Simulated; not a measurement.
# How long does CCSD(T) take for C2H6LiO?

C2H6LiO has 10 atoms, and is taken here with a charge of +1 and with spin multiplicity 1. A run at the CCSD(T)/def2-TZVPPD level (238 basis functions) needed 18 s, on 4 threads of an Intel Xeon 6975P-C (Granite Rapids). Every run below took under a minute.

Neighbour distances include: C–O 1.45 Å, C–C 1.50 Å, Li–O 1.80 Å, O–H 0.96 Å. Single points, run with an electronic-structure code. Hardware for each run: 4 threads of an Intel Xeon 6975P-C (Granite Rapids).

| Method | Basis | Energy (hartree) | Correlation energy (hartree) | HOMO–LUMO gap (eV) | Wall time | Notes |
| --- | --- | --- | --- | --- | --- | --- |
| PBE-D4 | def2-TZVPPD (238 functions) | −162.23535 | – | – | 0.85 s |  |
| revPBE-D4 | def2-TZVPPD (238 functions) | −162.41526 | – | – | 0.80 s |  |
| B97M-V | def2-TZVPPD (238 functions) | −162.45508 | – | – | 2.9 s |  |
| r²SCAN-D4 | def2-TZVPPD (238 functions) | −162.36041 | – | – | 1.4 s |  |
| HF | STO-3G (26 functions) | −159.39728 | – | – | 0.10 s |  |
| B3LYP-D4 | def2-TZVPPD (238 functions) | −162.47341 | – | – | 1.1 s |  |
| HSE06-D4 | def2-TZVPPD (238 functions) | −162.24691 | – | – | 1.1 s |  |
| PBE0-D4 | def2-TZVPPD (238 functions) | −162.25665 | – | 8.57 | 1.1 s |  |
| B2PLYP | def2-TZVPPD (238 functions) | −162.32201 | – | – | 2.2 s | 3 frozen orbitals |
| MP2 | def2-QZVPPD (425 functions) | −162.13019 | −0.67151 | – | 8.5 s | 3 frozen orbitals |
| CCSD(T) | def2-TZVPPD (238 functions) | −162.13802 | −0.68691 | – | 18 s | 3 frozen orbitals |

At the same numerical settings on the same kind of machine, PBE0-D4/def2-TZVPPD took about 0.36 times as long as B97M-V/def2-TZVPPD, B2PLYP/def2-TZVPPD about 0.76 times and CCSD(T)/def2-TZVPPD about 6.2 times. A ratio under one can come from fewer iterations or a quieter host. No ratio to B97M-V/def2-TZVPPD is drawn for MP2/def2-QZVPPD, since the runs differ in settings.

The CCSD(T)/def2-TZVPPD run was launched with `dft run in.yaml --threads 4 --pin off --events-out ev --progress --plain --max-ram 9574MiB`.

Each time is the wall time of a single run on a host shared with other jobs, which makes it rough. The times of the program are those of a development build of December 2026. Unless noted, its times include a search for a lower state from other starts. Results belong to these settings; their convergence is not shown here.
